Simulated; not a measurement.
CrH2S2O2: results and run times by method

CrH2S2O2 has 7 atoms, and is taken here as neutral and with spin multiplicity 1. A run at the RPA@PBE/def2-TZVP level (193 basis functions) needed 1.6 s, on 4 threads of an AMD EPYC 9R45 (Zen 5), building on an earlier run. Every run below took under ten seconds.

Neighbour distances: Cr–S 2.00 Å, Cr–O 1.75 Å, O–H 0.98 Å. Single points, computed with an electronic-structure code. Settings: no search from other starts. Hardware for each run: 4 threads of an AMD EPYC 9R45 (Zen 5).

Method     Basis                      Energy (hartree)  Correlation energy (hartree)  HOMO–LUMO gap (eV)  Dipole (D)  Wall time  Notes
PBE-D4     def2-TZVP (193 functions)  −1992.03724       –                             1.59                1.52        0.95 s     started from an earlier run; also forces
revPBE-D4  def2-TZVP (193 functions)  −1992.47454       –                             1.59                –           0.65 s     started from an earlier run
B97M-V     def2-TZVP (193 functions)  −1992.19743       –                             1.77                –           2.5 s      started from an earlier run
r²SCAN-D4  def2-TZVP (193 functions)  −1992.57588       –                             1.73                –           1.5 s      started from an earlier run
HF         6-31G (75 functions)       −1988.77469       –                             8.72                –           0.30 s
B3LYP-D4   def2-TZVP (193 functions)  −1992.74486       –                             2.88                –           1.1 s      started from an earlier run
PBE0-D4    def2-TZVP (193 functions)  −1992.00918       –                             3.26                –           1.1 s      started from an earlier run
ωB97M-V    def2-TZVP (193 functions)  −1992.47554       –                             7.23                –           3.2 s      started from an earlier run
RPA@PBE    def2-TZVP (193 functions)  −1991.22258       −2.22975                      –                   –           1.6 s      17 frozen orbitals; started from an earlier run

No ratio to PBE-D4/def2-TZVP is drawn for the higher levels, since the runs differ in settings.

The RPA@PBE/def2-TZVP run was launched with:
    dft run in.yaml --threads 4 --pin off --events-out ev --progress --plain --max-ram 3916MiB

Times are wall-clock times, each measured once on a shared host, where other jobs can slow it. The program was a development build of December 2026, and later builds may differ in speed. The results hold for the settings shown, and need not be converged.
